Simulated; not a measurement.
# The cost of calculations on C2H9InN

C2H9InN (SMILES [CH3][In]([CH3])[NH3+]) has 13 atoms, and is taken here with a charge of +1 and with spin multiplicity 3, which need not be its ground state. A run at the PBE0/def2-TZVPD level (248 basis functions) needed 74 s, on 2 threads of an Arm Neoverse V1. Every run below took under five minutes.

Neighbour distances: In–N 2.44 Å, In–C 2.16 Å, N–H 1.03 Å, C–H 1.10 to 1.11 Å. Single point, computed with an electronic-structure code. Settings: def2-TZVPD (248 functions); unrestricted; core potential. PBE0 took 74 s on 2 threads of an Arm Neoverse V1. Result: energy −326.01749 hartree.

Another geometry was used too. Neighbour distances: In–N 2.49 Å, In–C 2.26 Å, N–H 1.02 Å, C–H 1.09 Å. Single point, run with an electronic-structure code. Settings: def2-SVP (113 functions); unrestricted; no search from other starts; core potential. r²SCAN-D4 took 5.4 s on 2 threads of an Arm Neoverse V1. Result: energy −326.02943 hartree.

The PBE0/def2-TZVPD run was launched with `dft run input.yaml --threads 2 --pin off --max-ram 4350MiB --events-out events.jsonl --progress --plain --runs-dir runs`.

Times are wall-clock times, each measured once on a host shared with other jobs, which makes it rough. The times of the program are those of a development build of December 2026. Unless noted, its times include a search for a lower state from other starts. The results hold for the settings shown, and need not be converged.
